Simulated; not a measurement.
# How long does BHLYP take for C2H4BN?

C2H4BN has 8 atoms, and is taken here with a charge of −1 and with spin multiplicity 2. A run at the BHLYP-D3(BJ)/cc-pVTZ level (176 basis functions) took 14 s, on 2 threads of an AMD EPYC 7B13 (Zen 3). Every run below took under a minute.

Neighbour distances include: C–N 1.31 Å, C–C 1.47 Å, B–N 1.43 Å, B–C 1.45 Å. Single points with forces, run with an electronic-structure code. Settings: unrestricted. Hardware for each run: 2 threads of an AMD EPYC 7B13 (Zen 3).

| Method | Basis | Energy (hartree) | Wall time | Notes |
| --- | --- | --- | --- | --- |
| PBE-D3(BJ) | STO-3G (24 functions) | −155.78483 | 0.45 s | no search from other starts |
| BHLYP-D3(BJ) | cc-pVTZ (176 functions) | −158.07999 | 14 s |  |

No ratio is drawn from the two times, since the runs differ in settings.

The BHLYP-D3(BJ)/cc-pVTZ run was launched with `dft run in.yaml --threads 2 --pin off --events-out ev --progress --plain --max-ram 4352MiB`.

Each time is the wall time of a single run on a shared host, where other jobs can slow it. The program was a development build of December 2026, and later builds may differ in speed. Unless noted, its times include a search for a lower state from other starts. Results belong to these settings; their convergence is not shown here.
